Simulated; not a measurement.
Timings for CH2Si2: r²SCAN, CCSD(T) and more

CH2Si2 (SMILES C1=[Si]=[SiH]1) has 5 atoms, and is taken here as neutral and with spin multiplicity 1. A run at the CCSD(T)/def2-TZVPP level (143 basis functions) took 15 s, on 1 thread of an Arm Neoverse V2. Every run below took under a minute.

Neighbour distances: Si–Si 2.28 Å, Si–C 1.75 to 1.84 Å, Si–H 1.50 Å, C–H 1.10 Å. Single points, computed with an electronic-structure code. Hardware for each run: 1 thread of an Arm Neoverse V2.

Method   Basis                       Energy (hartree)  Correlation energy (hartree)  HOMO–LUMO gap (eV)  Dipole (D)  Wall time  Notes
PBE0     def2-TZVPD (141 functions)  −617.92883        –                             4.56                1.02        4.5 s      also forces
CCSD(T)  def2-TZVPP (143 functions)  −617.23883        −0.42203                      –                   –           15 s       11 frozen orbitals

No cost ratio is given, since the runs differ in settings.

Another geometry was used too. Neighbour distances: Si–Si 2.28 Å, Si–C 1.81 to 1.83 Å, Si–H 1.48 Å, C–H 1.08 Å. Single point, computed with an electronic-structure code. Settings: def2-SVP (60 functions); no search from other starts. r²SCAN-D4 took 1.6 s on 1 thread of an Arm Neoverse V1. Result: energy −617.89827 hartree.

The CCSD(T)/def2-TZVPP run was launched with:
    dft run input.yaml --threads 1 --pin off --max-ram 2610MiB --events-out events.jsonl --progress --plain --runs-dir runs

Times are wall-clock times, each measured once on a shared host, where other jobs can slow it. The program was a development build of December 2026, and later builds may differ in speed. Unless noted, its times include a search for a lower state from other starts. The results hold for the settings shown, and need not be converged.
